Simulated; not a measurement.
GaBH2: results and run times by method

GaBH2 has 4 atoms, and is taken here as neutral and with spin multiplicity 5, which need not be its ground state. A run at the CCSD(T)/def2-QZVPP level (206 basis functions) needed 7.6 min, on 1 thread of an Arm Neoverse V1. Every run below took under ten minutes.

Neighbour distances: Ga–B 2.04 Å, Ga–H 1.56 Å. Single points, computed with an electronic-structure code.

Method   Basis                       Energy (hartree)  Correlation energy (hartree)  Wall time  Hardware                                            Notes
BLYP     def2-QZVPP (206 functions)  −1950.68445       –                             18 s       1 thread, Arm Neoverse V1                           unrestricted
PBE      def2-QZVPP (206 functions)  −1950.29986       –                             16 s       1 thread, Arm Neoverse V1                           unrestricted
B97M-V   def2-QZVPP (206 functions)  −1950.27192       –                             56 s       1 thread, Arm Neoverse V1                           unrestricted
r²SCAN   def2-QZVPP (206 functions)  −1950.61924       –                             37 s       1 thread, Arm Neoverse V1                           unrestricted
HF       def2-QZVPP (206 functions)  −1948.89125       –                             26 s       1 thread, Arm Neoverse V1                           unrestricted
B3LYP    def2-QZVPP (206 functions)  −1950.68149       –                             31 s       1 thread, Arm Neoverse V1                           unrestricted
PBE0     def2-QZVPP (206 functions)  −1950.34219       –                             38 s       1 thread, Arm Neoverse V1                           unrestricted
ωB97M-V  def2-QZVPP (206 functions)  −1950.48978       –                             95 s       1 thread, Arm Neoverse V1                           unrestricted
B2PLYP   def2-QZVPP (206 functions)  −1950.17303       –                             62 s       1 thread, Arm Neoverse V1                           15 frozen orbitals; unrestricted
CCSD(T)  def2-TZVPP (107 functions)  −1948.97447       −0.12671                      12 s       1 × NVIDIA H100 + 2 threads, AMD EPYC 7R13 (Zen 3)  15 frozen orbitals; restricted open-shell
CCSD(T)  def2-QZVPP (206 functions)  −1949.02088       −0.13138                      7.6 min    1 thread, Arm Neoverse V1                           15 frozen orbitals; restricted open-shell

No ratio to PBE/def2-QZVPP is drawn for the higher levels, because of different hardware or settings or searches for a lower state. A busy host probably lengthened the run of CCSD(T)/def2-TZVPP.

The CCSD(T)/def2-QZVPP run was launched with:
    dft run in.yaml --threads 1 --pin off --events-out ev --progress --plain --max-ram 2393MiB

Each time is the wall time of a single run on a host shared with other jobs, which makes it rough. Other jobs may have used the GPU too. The times of the program are those of a development build of December 2026. Unless noted, its times include a search for a lower state from other starts. The results hold for the settings shown, and need not be converged.
